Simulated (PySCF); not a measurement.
What BHandHLYP and PBE0 cost for C6H11N

C6H11N (SMILES CC1CCC=NC1) has 18 atoms, and is taken here as neutral and with spin multiplicity 1. A TDDFT calculation at the PBE0/def2-SVPD level (228 basis functions) needed 35 s in PySCF, on 1 thread of an Arm Neoverse V2.

Neighbour distances: C–N 1.25 to 1.44 Å, C–C 1.50 to 1.53 Å, C–H 1.09 to 1.10 Å. TDDFT calculations with polarisability, run with PySCF 2.14.0 (with in-house routines). Settings: density fitting. Hardware for each run: 1 thread of an Arm Neoverse V2.

Method     Basis                      Lowest singlet excitation (eV)  HOMO–LUMO gap (eV)  Wall time  Notes
BHandHLYP  pcSseg-0 (85 functions)    4.95                            9.40                6.6 s      1 singlet and 2 triplets
PBE0       def2-SVPD (228 functions)  4.85                            6.75                35 s       6 singlets and 2 triplets; also fields on a grid

No cost ratio is given, since the runs differ in settings.

Each time is the wall time of a single run on a shared host, where other jobs can slow it. Results belong to these settings; their convergence is not shown here.
